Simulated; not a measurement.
# How long does r²SCAN take for ZrMn2N2?

The system is a crystal of composition ZrMn2N2. A run at the r²SCAN level (5 atoms, 12×12×6 k mesh) finished in 8.8 min, on 1 thread of an Arm Neoverse V1. Every run below took under ten minutes.

Cell: 5 atoms, space group P-3m1, edges of 3.020, 3.020 and 6.654 Å, angles of 90°, 90° and 120°, 10.51 Å³ per atom. Single points with forces, stress and populations, run with an electronic-structure code. Settings: a 12×12×6 k mesh; spin-polarised. Each one ran with 1 thread of an Arm Neoverse V1.

| Method | Basis | Gap (eV) | Pressure (GPa) | Largest force (eV/Å) | Net moment (μB) | Wall time | Notes |
| --- | --- | --- | --- | --- | --- | --- | --- |
| PBE | PAW, 420 eV | none | 0.0 | 0.000 | 2.03 | 2.1 min | also bands on a path, DOS and Bader charges |
| r²SCAN | PAW, 500 eV | none | 10.6 | 0.723 | 4.61 | 8.8 min |  |

No cost ratio is given, since the runs differ in settings.

The r²SCAN run was launched with `dft run input.yaml --threads 1 --pin off --max-ram 2560MiB --backend cpu --events-out ev --progress --plain --runs-dir out`.

Each time is the wall time of a single run on a shared host, where other jobs can slow it. The times of the program are those of a development build of December 2026. With spin, its times can include a search for a lower state. Some runs may not have reached the lowest state. The results hold for the settings shown, and need not be converged.
